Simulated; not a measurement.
How long does CCSD(T) take for CH3ClOZn?

CH3ClOZn (SMILES C[O][Zn][Cl]) has 7 atoms, and is taken here as neutral and with spin multiplicity 3, which need not be its ground state. A run at the CCSD(T)/def2-SVP level (92 basis functions) needed 59 s, on 2 threads of an Arm Neoverse V1.

Neighbour distances: Zn–Cl 2.25 Å, Zn–O 2.09 Å, C–O 1.37 Å, C–H 1.10 to 1.11 Å. Single points, computed with an electronic-structure code. Settings: unrestricted. Hardware for each run: 2 threads of an Arm Neoverse V1.

Method   Basis                       Energy (hartree)  Correlation energy (hartree)  Wall time  Notes
MP2      def2-TZVPP (210 functions)  −2353.19368       −1.36915                      27 s       12 frozen orbitals
CCSD(T)  def2-SVP (92 functions)     −2352.09414       −0.81126                      59 s       12 frozen orbitals

No ratio is drawn from the two times, since the runs differ in settings.

Another geometry was used too. Neighbour distances: Zn–Cl 2.10 Å, Zn–O 1.77 Å, C–O 1.39 Å, C–H 1.11 Å. Single point, computed with an electronic-structure code. Settings: def2-TZVPD (201 functions); unrestricted. PBE0 took 46 s on 2 threads of an Arm Neoverse V1. Result: energy −2354.14689 hartree.

Another geometry was used too. Neighbour distances: Zn–Cl 2.38 Å, Zn–O 2.07 Å, C–O 1.35 Å, C–H 1.10 Å. Single point, computed with an electronic-structure code. Settings: def2-SVP (92 functions); unrestricted; no search from other starts. r²SCAN-D4 took 4.2 s on 2 threads of an Arm Neoverse V1. Result: energy −2354.08156 hartree.

The CCSD(T)/def2-SVP run was launched with:
    dft run input.yaml --threads 2 --pin off --max-ram 5220MiB --events-out events.jsonl --progress --plain --runs-dir runs

Each time is the wall time of a single run on a shared host, where other jobs can slow it. The program was a development build of December 2026, and later builds may differ in speed. Unless noted, its times include a search for a lower state from other starts. The results hold for the settings shown, and need not be converged.
